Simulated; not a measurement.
# What HF and r²SCAN cost for C4H3BBrF

C4H3BBrF (SMILES FC1=CBC=C1Br) has 10 atoms, and is taken here as neutral and with spin multiplicity 1. A run at the r²SCAN-D4/def2-SVP level (131 basis functions) took 2.9 s, on 2 threads of an Intel Xeon Platinum 8259CL (Cascade Lake).

Neighbour distances include: C–Br 1.88 Å, C–F 1.33 Å, C–C 1.33 to 1.49 Å, B–C 1.57 Å. Single points, run with an electronic-structure code. Hardware for each run: 2 threads of an Intel Xeon Platinum 8259CL (Cascade Lake).

| Method | Basis | Energy (hartree) | HOMO–LUMO gap (eV) | Wall time | Notes |
| --- | --- | --- | --- | --- | --- |
| r²SCAN-D4 | def2-SVP (131 functions) | −2852.33734 | 1.99 | 2.9 s | no search from other starts |
| HF | STO-3G (51 functions) | −2818.38340 | – | 0.71 s |  |

No cost ratio is given, since the runs differ in settings.

The r²SCAN-D4/def2-SVP run was launched with `dft run input.yaml --threads 2 --pin off --max-ram 5220MiB --events-out events.jsonl --progress --plain --runs-dir runs`.

Each time is the wall time of a single run on a host shared with other jobs, which makes it rough. The program was a development build of December 2026, and later builds may differ in speed. Unless noted, its times include a search for a lower state from other starts. Results belong to these settings; their convergence is not shown here.
